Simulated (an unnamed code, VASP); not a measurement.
# What HSE06 cost for AlN

The system is a periodic cell of composition AlN. A run at the HSE06 level (128 atoms, 1×1×1 k mesh) needed 25 s in the unnamed code, on one NVIDIA GB200 GPU and 8 threads of an Arm Neoverse V2.

Cell: 128 atoms, space group F-43m, edges of 12.382 Å, angles of 60°, 10.49 Å³ per atom. Single points with forces, populations and analysis of states, run with the unnamed code. Settings: a 1×1×1 k mesh; no spin polarisation. Hardware for each run: one NVIDIA GB200 GPU and 8 threads of an Arm Neoverse V2.

| Method | Basis | Gap (eV) | Wall time |
| --- | --- | --- | --- |
| r²SCAN | PAW, 500 eV | 3.91 | 4.0 s |
| HSE06 | PAW, 420 eV | 4.54 | 25 s |

No cost ratio is given, since the runs differ in settings.

The cell is the same as above. Single point with forces and stress, computed with VASP 6.6.1. Settings: plane waves to 520 eV with PAW (Al, N); a 1×1×1 shifted k mesh; no spin polarisation. PBEsol result: gap 4.11 eV, pressure 0.0 GPa.

The HSE06 run was launched with `dft run in.yaml --threads 8 --pin off --max-ram 118750MiB --runs-dir r --events-out ev --progress --plain --backend cuda --devices 0, --max-vram 170GiB`.

Times are wall-clock times, each measured once on a shared host, where other jobs can slow it. Other jobs may have used the GPU too. The unnamed code was a development build of December 2026, and later builds may differ in speed. Gaps are read on the k mesh, which can miss the band edges. Results belong to these settings; their convergence is not shown here.
